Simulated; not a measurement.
# Co2Si at 9 levels of theory: results, times and hardware

Co2Si has 3 atoms, and is taken here as neutral and with spin multiplicity 1. A run at the MP2/def2-TZVP level (127 basis functions) finished in 18 s, on 4 threads of an Arm Neoverse V2, building on an earlier run. Every run below took under a minute.

Neighbour distances: Co–Co 2.08 Å, Co–Si 2.14 Å. Single points, run with an electronic-structure code. Hardware for each run: 4 threads of an Arm Neoverse V2.

| Method | Basis | Energy (hartree) | Correlation energy (hartree) | HOMO–LUMO gap (eV) | Wall time | Notes |
| --- | --- | --- | --- | --- | --- | --- |
| PBE-D4 | def2-TZVP (127 functions) | −3054.40024 | – | – | 1.2 s | no search from other starts; started from an earlier run |
| revPBE-D4 | def2-TZVP (127 functions) | −3054.76195 | – | – | 1.4 s | no search from other starts; started from an earlier run |
| r²SCAN-D4 | def2-TZVP (127 functions) | −3054.89224 | – | 0.41 | 3.1 s | no search from other starts; started from an earlier run |
| HF | STO-3G (45 functions) | −3017.96559 | – | 6.48 | 0.25 s | no search from other starts |
| BHLYP-D4 | def2-TZVP (127 functions) | −3054.67785 | – | 4.51 | 4.8 s | no search from other starts; started from an earlier run |
| HSE06-D4 | def2-TZVP (127 functions) | −3054.27609 | – | 2.26 | 3.9 s | no search from other starts; started from an earlier run |
| PBE0-D4 | def2-TZVP (127 functions) | −3054.29201 | – | 3.01 | 11 s | started from an earlier run |
| PBE-QIDH | def2-TZVP (127 functions) | −3053.77867 | – | – | 11 s | 15 frozen orbitals; no search from other starts; started from an earlier run |
| MP2 | def2-TZVP (127 functions) | −3052.62080 | −1.34642 | – | 18 s | 15 frozen orbitals; no search from other starts; started from an earlier run |

No ratio to PBE-D4/def2-TZVP is drawn for the higher levels, because of different settings or a start from an earlier run.

The MP2/def2-TZVP run was launched with `dft run in.yaml --threads 4 --pin off --events-out ev --progress --plain --max-ram 3916MiB`.

Times are wall-clock times, each measured once on a host shared with other jobs, which makes it rough. The times of the program are those of a development build of December 2026. Unless noted, its times include a search for a lower state from other starts. The results hold for the settings shown, and need not be converged.
